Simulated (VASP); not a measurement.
# How long does r²SCAN take for CP4?

The system is a crystal of composition CP4. A run at the r²SCAN level (10 atoms, 10×10×6 k mesh) finished in 2.3 h in VASP, with 4 MPI ranks on an Intel Xeon Platinum 8488C (Sapphire Rapids).

Cell: 10 atoms, space group C2/m, edges of 13.180, 13.180 and 5.543 Å, angles of 97.8°, 97.8° and 13.6°, 22.40 Å³ per atom. Single points with forces and stress, computed with VASP 6.6.1. Settings: a 10×10×6 k mesh; no spin polarisation.

| Method | Basis | Gap (eV) | Pressure (GPa) | Largest force (eV/Å) | Wall time | Hardware |
| --- | --- | --- | --- | --- | --- | --- |
| PBE | PAW (C, P), 600 eV | 1.33 | −0.3 | 0.096 | 32 min | 4 MPI ranks, Intel Xeon Platinum 8259CL (Cascade Lake) |
| r²SCAN | PAW (C, P), 660 eV | 1.53 | −1.8 | 0.508 | 2.3 h | 4 MPI ranks, Intel Xeon Platinum 8488C (Sapphire Rapids) |

No cost ratio is given, since the runs differ in hardware and settings. The time of r²SCAN includes a first step with PBE, which took 31 min.

Each step of the r²SCAN run was launched with `mpirun -np 4 vasp_std > vasp.out`.

Each time is the wall time of a single run on a host shared with other jobs, which makes it rough. Gaps are read on the k mesh, which can miss the band edges. The results hold for the settings shown, and need not be converged.
